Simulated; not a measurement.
C4H9FOSi at 11 levels of theory: results, times and hardware

C4H9FOSi (SMILES CC(C)(C)O[Si]F) has 16 atoms, and is taken here as neutral and with spin multiplicity 1. A run at the CCSD(T)/def2-SVP level (147 basis functions) took 33 s, on 4 threads of an Arm Neoverse V2. Every run below took under a minute.

Neighbour distances include: Si–F 1.63 Å, Si–O 1.62 Å, C–O 1.44 Å, C–C 1.52 Å. Single points, run with an electronic-structure code. Hardware for each run: 4 threads of an Arm Neoverse V2.

Method      Basis                       Energy (hartree)  Correlation energy (hartree)  HOMO–LUMO gap (eV)  Dipole (D)  Wall time  Notes
BLYP-D4     def2-TZVPP (354 functions)  −622.56022        –                             4.11                –           4.6 s
revPBE-D4   def2-TZVPP (354 functions)  −622.50572        –                             4.11                –           4.6 s
B97M-V      def2-TZVPP (354 functions)  −622.51504        –                             4.52                –           19 s
r²SCAN-D4   def2-TZVPP (354 functions)  −622.43883        –                             4.40                2.12        10 s       also forces
HSE06-D4    def2-TZVPP (354 functions)  −622.13145        –                             5.29                –           7.5 s
PBE0-D4     def2-TZVPP (354 functions)  −622.15613        –                             6.07                –           7.0 s
r²SCANh-D4  def2-TZVPP (354 functions)  −622.42161        –                             5.15                –           11 s
B2PLYP      def2-TZVPP (354 functions)  −622.27153        –                             –                   –           16 s       11 frozen orbitals
MP2         def2-TZVPP (354 functions)  −621.46966        −1.28643                      –                   –           10 s       11 frozen orbitals
RPA@PBE     def2-TZVPP (354 functions)  −622.18444        −2.08189                      –                   –           15 s       11 frozen orbitals
CCSD(T)     def2-SVP (147 functions)    −620.80325        −1.12193                      –                   –           33 s       11 frozen orbitals

On like hardware and at like settings, B2PLYP/def2-TZVPP took about 3.5 times as long as BLYP-D4/def2-TZVPP, MP2/def2-TZVPP about 2.2 times and RPA@PBE/def2-TZVPP about 3.1 times. No ratio to BLYP-D4/def2-TZVPP is drawn for r²SCAN-D4/def2-TZVPP or CCSD(T)/def2-SVP, since the runs differ in settings.

The CCSD(T)/def2-SVP run was launched with:
    dft run in.yaml --threads 4 --pin off --events-out ev --progress --plain --max-ram 11315MiB

Times are wall-clock times, each measured once on a host shared with other jobs, which makes it rough. The program was a development build of December 2026, and later builds may differ in speed. Unless noted, its times include a search for a lower state from other starts. The results hold for the settings shown, and need not be converged.
